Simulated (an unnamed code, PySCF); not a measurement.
C4H5N3O: results and run times by method

C4H5N3O (SMILES CC(=O)c1cnn[nH]1) has 13 atoms, and is taken here as neutral and with spin multiplicity 1. A TDDFT calculation at the PBE0/def2-SVPD level (203 basis functions) took 30 s in PySCF, on 1 thread of an Arm Neoverse V1.

Neighbour distances include: C–O 1.21 Å, N–N 1.28 to 1.32 Å, C–N 1.34 to 1.36 Å, C–C 1.39 to 1.50 Å. TDDFT calculations with polarisability, computed with PySCF 2.14.0 (with in-house routines). Settings: def2-SVPD (203 functions); density fitting. Each run used 1 thread of an Arm Neoverse V1.

Method  Lowest singlet excitation (eV)  HOMO–LUMO gap (eV)  Wall time  Notes
LDA     3.18                            3.07                28 s       6 singlets and 2 triplets
PBE0    3.97                            5.81                30 s       6 singlets and 2 triplets

No cost ratio is given, since the runs differ in settings.

Another geometry was used too. Neighbour distances include: C–O 1.21 Å, N–N 1.28 to 1.32 Å, C–N 1.34 to 1.36 Å, C–C 1.39 to 1.51 Å. Single point, run with the unnamed code. Settings: def2-SVP (137 functions); no search from other starts. r²SCAN-D4 result: energy −394.36585 hartree.

The r²SCAN-D4/def2-SVP run was launched with:
    dft run input.yaml --threads 4 --pin off --max-ram 7830MiB --events-out events.jsonl --progress --plain --runs-dir runs

Each time is the wall time of a single run on a host shared with other jobs, which makes it rough. The unnamed code was a development build of December 2026. Results belong to these settings; their convergence is not shown here.
